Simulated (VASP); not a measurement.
What PBEsol and r²SCAN cost for LiCdBr3

The system is a crystal of composition LiCdBr3. A run at the r²SCAN level (5 atoms, 6×6×6 k mesh) needed 11 min in VASP, with 1 MPI rank on an Intel Xeon Platinum 8124M (Skylake/Cascade Lake).

Cell: 5 atoms, space group Pm-3m, edges of 5.459 Å, angles of 90°, 32.54 Å³ per atom. Single point, run with VASP 6.6.1. Settings: plane waves to 520 eV with PAW (Br, Cd, Li_sv); a 4×4×4 k mesh; no spin polarisation. PBEsol took 66 s with 1 MPI rank on an Intel Xeon Platinum 8124M (Skylake/Cascade Lake). Result: gap 0.71 eV.

A busy host probably lengthened the run of PBEsol.

Another cell: 5 atoms, space group Pm-3m, edges of 5.459, 7.721 and 5.459 Å, angles of 45°, 90° and 90°, 32.54 Å³ per atom. Single point, computed with VASP 6.6.1. Settings: plane waves to 520 eV with PAW (Br, Cd, Li_sv); a 6×6×6 k mesh; no spin polarisation. r²SCAN took 11 min with 1 MPI rank on an Intel Xeon Platinum 8124M (Skylake/Cascade Lake). Result: gap 1.49 eV.

The time of r²SCAN includes a first step with PBE, which took 2.0 min. A busy host probably lengthened the run of r²SCAN.

Each step of the r²SCAN run was launched with:
    mpirun -np 1 vasp_std > vasp.out

Times are wall-clock times, each measured once on a shared host, where other jobs can slow it. Gaps are read on the k mesh, which can miss the band edges. The results hold for the settings shown, and need not be converged.
